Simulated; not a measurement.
# CH9FOSi at 12 levels of theory: results, times and hardware

CH9FOSi has 13 atoms, and is taken here as neutral and with spin multiplicity 1. A run at the CCSD(T)/def2-TZVPP level (261 basis functions) took 99 s, on 8 threads of an Arm Neoverse V1. Every run below took under five minutes.

Neighbour distances include: Si–O 1.67 Å, Si–C 1.85 Å, Si–H 1.49 Å, F–H 0.94 Å. No bond of normal length joins CH6OSi, H2 and HF, which come within 1.65 Å. The geometry need not be a minimum. Single points, computed with an electronic-structure code. Each run used 8 threads of an Arm Neoverse V1.

| Method | Basis | Energy (hartree) | Correlation energy (hartree) | HOMO–LUMO gap (eV) | Wall time | Notes |
| --- | --- | --- | --- | --- | --- | --- |
| BLYP-D4 | def2-TZVPP (261 functions) | −508.17815 | – | – | 1.2 s |  |
| PBE-D4 | def2-TZVPP (261 functions) | −507.83061 | – | – | 1.1 s |  |
| B97M-V | def2-TZVPP (261 functions) | −508.08807 | – | – | 5.5 s |  |
| r²SCAN-D4 | def2-TZVPP (261 functions) | −508.09108 | – | – | 2.3 s |  |
| HF | STO-3G (33 functions) | −500.06558 | – | – | 0.10 s |  |
| B3LYP-D4 | def2-TZVPP (261 functions) | −508.27350 | – | – | 1.4 s |  |
| PBE0-D4 | def2-TZVPP (261 functions) | −507.87284 | – | 9.03 | 1.7 s |  |
| ωB97M-V | def2-TZVPP (261 functions) | −508.10668 | – | – | 4.8 s |  |
| PBE-QIDH | def2-TZVPP (261 functions) | −507.76294 | – | – | 2.8 s | 8 frozen orbitals |
| MP2 | def2-QZVPP (511 functions) | −507.43301 | −0.92847 | – | 13 s | 8 frozen orbitals |
| RPA@PBE | def2-TZVPP (261 functions) | −507.85217 | −1.41754 | – | 3.0 s | 8 frozen orbitals |
| CCSD(T) | def2-TZVPP (261 functions) | −507.41416 | −0.92977 | – | 99 s | 8 frozen orbitals |

On like hardware and at like settings, PBE-QIDH/def2-TZVPP took about 2.5 times as long as PBE-D4/def2-TZVPP, RPA@PBE/def2-TZVPP about 2.7 times and CCSD(T)/def2-TZVPP about 90 times. No ratio to PBE-D4/def2-TZVPP is drawn for MP2/def2-QZVPP, since the runs differ in settings.

The CCSD(T)/def2-TZVPP run was launched with `dft run in.yaml --threads 8 --pin off --events-out ev --progress --plain --max-ram 19148MiB`.

Each time is the wall time of a single run on a host shared with other jobs, which makes it rough. The times of the program are those of a development build of December 2026. Unless noted, its times include a search for a lower state from other starts. Results belong to these settings; their convergence is not shown here.
